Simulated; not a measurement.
# How long does CCSDT(Q) take for CHFGa?

CHFGa has 4 atoms, and is taken here as neutral and with spin multiplicity 6, which need not be its ground state. A run at the CCSDT(Q)/cc-pVDZ level (60 basis functions) finished in 61 s, on 1 thread of an Arm Neoverse V2.

Neighbour distances: Ga–C 1.96 Å, C–F 1.33 Å, C–H 1.09 Å. Single points, computed with an electronic-structure code. Hardware for each run: 1 thread of an Arm Neoverse V2.

| Method | Basis | Energy (hartree) | Correlation energy (hartree) | Wall time | Notes |
| --- | --- | --- | --- | --- | --- |
| PBE | cc-pVDZ (60 functions) | −2062.53652 | – | 1.7 s | unrestricted |
| B97M-V | cc-pVDZ (60 functions) | −2062.54708 | – | 8.0 s | unrestricted |
| r²SCAN | cc-pVDZ (60 functions) | −2062.90941 | – | 4.1 s | unrestricted |
| HF | cc-pVDZ (60 functions) | −2060.78470 | – | 1.2 s | unrestricted |
| B3LYP | cc-pVDZ (60 functions) | −2063.01084 | – | 2.4 s | unrestricted |
| HSE06 | cc-pVDZ (60 functions) | −2062.57518 | – | 2.6 s | unrestricted |
| PBE0 | cc-pVDZ (60 functions) | −2062.58120 | – | 2.4 s | unrestricted |
| B2PLYP | cc-pVDZ (60 functions) | −2062.43640 | – | 2.9 s | 16 frozen orbitals; unrestricted |
| MP2 | STO-3G (29 functions) | −2036.95158 | −0.06490 | 3.1 s | no frozen orbitals; restricted open-shell |
| RPA@PBE | cc-pVDZ (60 functions) | −2061.25290 | −0.52034 | 2.6 s | 16 frozen orbitals; unrestricted |
| SC-NEVPT2(13,11) | cc-pVDZ (60 functions) | −2061.06630 | – | 9.0 s | frozen core; restricted open-shell |
| CCSD(T) | cc-pVDZ (60 functions) | −2061.11404 | −0.32934 | 4.5 s | 16 frozen orbitals; unrestricted |
| CCSDT(Q) | cc-pVDZ (60 functions) | −2061.11579 | −0.33109 | 61 s | 16 frozen orbitals; unrestricted |

No ratio to PBE/cc-pVDZ is drawn for the higher levels, because of different settings or searches for a lower state. CCSDT(Q)/cc-pVDZ lies 1.75 millihartree below CCSD(T)/cc-pVDZ.

The CCSDT(Q)/cc-pVDZ run was launched with `dft run in.yaml --threads 1 --pin off --events-out ev --progress --plain --max-ram 2393MiB`.

Each time is the wall time of a single run on a shared host, where other jobs can slow it. The times of the program are those of a development build of December 2026. Unless noted, its times include a search for a lower state from other starts. Results belong to these settings; their convergence is not shown here.
